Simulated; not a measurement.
# The cost of calculations on InBNH3

InBNH3 has 6 atoms, and is taken here with a charge of +1 and with spin multiplicity 2. A run at the CCSD(T)/def2-TZVPP level (154 basis functions) took 2.1 min, on 2 threads of an Arm Neoverse V1. Every run below took under five minutes.

Neighbour distances include: In–N 2.14 Å, In–B 2.81 Å, B–N 1.38 Å, N–H 1.01 Å. Single points, run with an electronic-structure code. Settings: unrestricted; core potential. Hardware for each run: 2 threads of an Arm Neoverse V1.

| Method | Basis | Energy (hartree) | Correlation energy (hartree) | Wall time | Notes |
| --- | --- | --- | --- | --- | --- |
| PBE-D4 | def2-TZVPP (154 functions) | −271.20185 | – | 4.7 s |  |
| r²SCAN-D4 | def2-TZVPP (154 functions) | −271.32584 | – | 12 s |  |
| B3LYP-D4 | def2-TZVPP (154 functions) | −271.38766 | – | 5.5 s |  |
| PBE0-D4 | def2-TZVPP (154 functions) | −271.20311 | – | 4.9 s |  |
| ωB97M-V | def2-TZVPP (154 functions) | −271.20806 | – | 16 s |  |
| B2PLYP | def2-TZVPP (154 functions) | −271.02017 | – | 12 s | 6 frozen orbitals |
| MP2 | def2-QZVPP (286 functions) | −270.64595 | −0.75132 | 47 s | 6 frozen orbitals |
| CCSD(T) | def2-TZVPP (154 functions) | −270.47300 | −0.58350 | 2.1 min | 6 frozen orbitals |

No ratio to PBE-D4/def2-TZVPP is drawn for the higher levels, because of different settings or searches for a lower state.

The CCSD(T)/def2-TZVPP run was launched with `dft run in.yaml --threads 2 --pin off --events-out ev --progress --plain --max-ram 4352MiB`.

Each time is the wall time of a single run on a shared host, where other jobs can slow it. The times of the program are those of a development build of December 2026. Unless noted, its times include a search for a lower state from other starts. The results hold for the settings shown, and need not be converged.
